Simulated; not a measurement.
# How long does r²SCAN take for Rb3NiF7?

The system is a periodic cell of composition Rb3NiF7. A run at the r²SCAN+U level (22 atoms, 4×4×5 k mesh) took 22 s, on 6 threads of an Intel Xeon Platinum 8488C (Sapphire Rapids).

Cell: 22 atoms, space group P4/mbm, edges of 7.978, 7.978 and 5.857 Å, angles of 90°, 16.94 Å³ per atom. Single points with forces and stress, run with an electronic-structure code.

| Method | Basis | k mesh | Gap (eV) | Pressure (GPa) | Largest force (eV/Å) | Wall time | Hardware | Notes |
| --- | --- | --- | --- | --- | --- | --- | --- | --- |
| PBE | PAW, 420 eV | 2×2×4 | 1.00 | 2.5 | 0.302 | 38 s | 4 threads, Intel Xeon Platinum 8259CL (Cascade Lake) | spin-polarised; also populations |
| r²SCAN+U | PAW (an earlier set), 500 eV | 4×4×5 | 1.30 | −0.9 | 0.255 | 22 s | 6 threads, Intel Xeon Platinum 8488C (Sapphire Rapids) | U = 2.5 eV on Ni; no spin polarisation |

No cost ratio is given, since the runs differ in hardware and settings.

The r²SCAN+U run was launched with `dft run input.yaml --threads 6 --pin off --max-ram 14336MiB --backend cpu --events-out ev --progress --plain --runs-dir out`.

Times are wall-clock times, each measured once on a shared host, where other jobs can slow it. The program was a development build of December 2026, and later builds may differ in speed. With spin, its times can include a search for a lower state. Gaps are read on the k mesh, which can miss the band edges. Some runs may not have reached the lowest state. The results hold for the settings shown, and need not be converged.
